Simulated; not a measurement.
# Li3H3 at 3 levels of theory: results, times and hardware

Li3H3 has 6 atoms, and is taken here as neutral and with spin multiplicity 1. A run at the PBE0-D4/def2-TZVP level (60 basis functions) needed 0.80 s, on 4 threads of an Arm Neoverse V1.

Neighbour distances: Li–H 1.61 to 1.67 Å, H–H 0.75 Å. No bond of normal length joins Li2H, Li and H2, which come within 2.08 Å. Single points, computed with an electronic-structure code. Settings: def2-TZVP (60 functions). Hardware for each run: 4 threads of an Arm Neoverse V1.

| Method | Energy (hartree) | HOMO–LUMO gap (eV) | Wall time | Notes |
| --- | --- | --- | --- | --- |
| PBE-D4 | −24.20183 | 0.03 | 0.40 s | no search from other starts; started from an earlier run |
| r²SCAN-D4 | −24.25431 | 0.06 | 1.1 s | no search from other starts; started from an earlier run |
| PBE0-D4 | −24.21538 | 0.59 | 0.80 s |  |

No ratio to PBE-D4 is drawn for r²SCAN-D4 or PBE0-D4, because of different settings or a start from an earlier run.

The PBE0-D4 run was launched with `dft run in.yaml --threads 4 --pin off --events-out ev --progress --plain --max-ram 3916MiB`.

Each time is the wall time of a single run on a host shared with other jobs, which makes it rough. The times of the program are those of a development build of December 2026. Unless noted, its times include a search for a lower state from other starts. The results hold for the settings shown, and need not be converged.
